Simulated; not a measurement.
The cost of calculations on LiSr2Nb3O10

The system is a crystal of composition LiSr2Nb3O10. A run at the r²SCAN level (16 atoms, 5×5×2 k mesh) finished in 55 s, on 1 thread of an Intel Xeon Platinum 8488C (Sapphire Rapids).

Cell: 16 atoms, space group C2, edges of 3.994, 3.994 and 13.958 Å, angles of 98.2°, 98.2° and 89.9°, 13.63 Å³ per atom. Single points with forces, stress, populations and field gradients, computed with an electronic-structure code. Settings: a 5×5×2 k mesh; no spin polarisation. Hardware for each run: 1 thread of an Intel Xeon Platinum 8488C (Sapphire Rapids).

Method  Basis        Gap (eV)  Pressure (GPa)  Largest force (eV/Å)  Wall time  Notes
PBE     PAW, 420 eV  1.93      −4.0            1.299                 32 s       also fields on a grid
r²SCAN  PAW, 500 eV  2.38      −7.7            1.750                 55 s

No ratio is drawn from the two times, since the runs differ in settings. The forces show that the atoms are well away from equilibrium.

The r²SCAN run was launched with:
    dft run input.yaml --threads 1 --pin off --max-ram 3072MiB --backend cpu --events-out ev --progress --plain --runs-dir out

Each time is the wall time of a single run on a shared host, where other jobs can slow it. The program was a development build of December 2026, and later builds may differ in speed. Gaps are read on the k mesh, which can miss the band edges. Results belong to these settings; their convergence is not shown here.
